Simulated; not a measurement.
# How long does PBE0 take for Pb3SeBr4?

Pb3SeBr4 has 8 atoms, and is taken here as neutral and with spin multiplicity 1. A run at the PBE0-D4/def2-TZVP level (390 basis functions) took 25 s, on 6 threads of an Intel Xeon at 2.7 GHz, building on an earlier run. Every run below took under a minute.

Neighbour distances: Pb–Br 2.67 to 3.17 Å, Pb–Se 2.80 to 2.94 Å. Single points, computed with an electronic-structure code. Settings: def2-TZVP (390 functions); no search from other starts; core potential; started from an earlier run. Hardware for each run: 6 threads of an Intel Xeon at 2.7 GHz.
- PBE-D4 (also forces): 8.5 s; energy −13275.44674 hartree, HOMO–LUMO gap 2.87 eV, dipole 7.34 D
- r²SCAN-D4: 12 s; energy −13277.43999 hartree, HOMO–LUMO gap 3.31 eV
- PBE0-D4: 25 s; energy −13275.77157 hartree, HOMO–LUMO gap 4.52 eV

No ratio to PBE-D4 is drawn for r²SCAN-D4 or PBE0-D4, since the runs differ in settings.

The PBE0-D4 run was launched with `dft run in.yaml --threads 6 --pin off --events-out ev --progress --plain --max-ram 7833MiB`.

Times are wall-clock times, each measured once on a host shared with other jobs, which makes it rough. The program was a development build of December 2026, and later builds may differ in speed. The results hold for the settings shown, and need not be converged.
